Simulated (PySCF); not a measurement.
# What WP04 and PBE0 cost for C9H10N2

C9H10N2 (SMILES CCn1ncc2ccccc21) has 21 atoms, and is taken here as neutral and with spin multiplicity 1. An NMR calculation at the PBE0/pcSseg-1 level (237 basis functions) took 2.1 min in PySCF, on 1 thread of an Intel Xeon at 2.5 GHz. Every run below took under five minutes.

Neighbour distances: N–N 1.34 Å, C–N 1.32 to 1.44 Å, C–C 1.38 to 1.52 Å, C–H 1.09 to 1.10 Å. NMR calculations, computed with PySCF 2.14.0 (with in-house routines). Settings: density fitting.
- PBE0 (pcSseg-1, 237 functions; continuum solvent, dichloromethane): 2.1 min on 1 thread of an Intel Xeon at 2.5 GHz; mean C shielding 77.0 ppm, mean H shielding 26.03 ppm, HOMO–LUMO gap 5.42 eV
- WP04 (pcSseg-2, 536 functions): 2.0 min on 2 threads of an Intel Xeon Platinum 8488C (Sapphire Rapids); mean C shielding 60.4 ppm, mean H shielding 26.66 ppm, HOMO–LUMO gap 4.50 eV

No ratio is drawn from the two times, since the runs differ in hardware and settings.

Each time is the wall time of a single run on a shared host, where other jobs can slow it. The results hold for the settings shown, and need not be converged.
